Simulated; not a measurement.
How long does CCSDT(Q) take for AlBSi?

AlBSi has 3 atoms, and is taken here as neutral and with spin multiplicity 1. A run at the CCSDT(Q)/cc-pVTZ level (98 basis functions) took 5.5 s, on one NVIDIA H100 GPU and 2 threads of an AMD EPYC 7R13 (Zen 3).

Neighbour distances: Al–Si 2.41 Å, B–Si 1.86 Å, Al–B 1.96 Å. Single points, computed with an electronic-structure code.

Method    Basis                       Energy (hartree)  Correlation energy (hartree)  Wall time  Hardware                                            Notes
PBE       cc-pVTZ (98 functions)      −556.32445        –                             15 s       1 thread, AMD EPYC 7R13 (Zen 3)                     unrestricted
r²SCAN    cc-pVTZ (98 functions)      −556.57175        –                             38 s       1 thread, AMD EPYC 7R13 (Zen 3)                     unrestricted
HF        cc-pVTZ (98 functions)      −555.39769        –                             16 s       1 thread, AMD EPYC 7R13 (Zen 3)                     unrestricted
B3LYP     cc-pVTZ (98 functions)      −556.67412        –                             14 s       1 thread, AMD EPYC 7R13 (Zen 3)                     unrestricted
PBE0      cc-pVTZ (98 functions)      −556.36705        –                             14 s       1 thread, AMD EPYC 7R13 (Zen 3)                     unrestricted
ωB97M-V   cc-pVTZ (98 functions)      −556.58827        –                             43 s       1 thread, AMD EPYC 7R13 (Zen 3)                     unrestricted
B2PLYP    cc-pVTZ (98 functions)      −556.37462        –                             25 s       1 thread, AMD EPYC 7R13 (Zen 3)                     11 frozen orbitals; unrestricted
RPA@PBE   cc-pVTZ (98 functions)      −555.82594        −0.46941                      19 s       1 thread, AMD EPYC 7R13 (Zen 3)                     11 frozen orbitals; unrestricted
CCSD(T)   cc-pVTZ (98 functions)      −555.69101        −0.33034                      7.5 s      1 thread, AMD EPYC 7R13 (Zen 3)                     11 frozen orbitals
CCSD(T)   def2-QZVPP (197 functions)  −555.71240        −0.34344                      48 s       1 thread, Arm Neoverse V2                           11 frozen orbitals
CCSDT(Q)  cc-pVTZ (98 functions)      −555.69585        −0.33517                      5.5 s      1 × NVIDIA H100 + 2 threads, AMD EPYC 7R13 (Zen 3)  11 frozen orbitals

No ratio to PBE/cc-pVTZ is drawn for the higher levels, because of different hardware or settings or searches for a lower state. ⟨S²⟩ of the unrestricted determinant reaches 1.39, against 0.00 for a pure spin state. CCSDT(Q)/cc-pVTZ lies 4.84 millihartree below CCSD(T)/cc-pVTZ. The T1 diagnostic reaches 0.079, so coupled cluster is less dependable here than usual.

The CCSDT(Q)/cc-pVTZ run was launched with:
    dft run in.yaml --threads 2 --pin off --events-out ev --progress --plain --max-ram 23808MiB --backend cuda --devices 0, --max-vram 18GiB

Times are wall-clock times, each measured once on a shared host, where other jobs can slow it. Other jobs may have used the GPU too. The program was a development build of December 2026, and later builds may differ in speed. Unless noted, its times include a search for a lower state from other starts. Results belong to these settings; their convergence is not shown here.
